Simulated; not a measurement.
# C7H6BN at 2 levels of theory: results, times and hardware

C7H6BN (SMILES C=CC1=CC=C(C#N)B1) has 15 atoms, and is taken here as neutral and with spin multiplicity 1. A run at the r²SCAN-D4/def2-SVP level (156 basis functions) took 10 s, on 2 threads of an AMD EPYC (Zen 3).

Neighbour distances include: C–N 1.15 Å, C–C 1.33 to 1.46 Å, B–C 1.58 to 1.59 Å, C–H 1.08 Å. Single points, computed with an electronic-structure code. Each one ran with 2 threads of an AMD EPYC (Zen 3).

| Method | Basis | Energy (hartree) | HOMO–LUMO gap (eV) | Wall time | Notes |
| --- | --- | --- | --- | --- | --- |
| r²SCAN-D4 | def2-SVP (156 functions) | −349.39538 | 1.32 | 10 s | no search from other starts |
| HF | STO-3G (51 functions) | −343.31622 | – | 1.7 s |  |

No cost ratio is given, since the runs differ in settings.

The r²SCAN-D4/def2-SVP run was launched with `dft run input.yaml --threads 2 --pin off --max-ram 5220MiB --events-out events.jsonl --progress --plain --runs-dir runs`.

Times are wall-clock times, each measured once on a host shared with other jobs, which makes it rough. The program was a development build of December 2026, and later builds may differ in speed. Unless noted, its times include a search for a lower state from other starts. The results hold for the settings shown, and need not be converged.
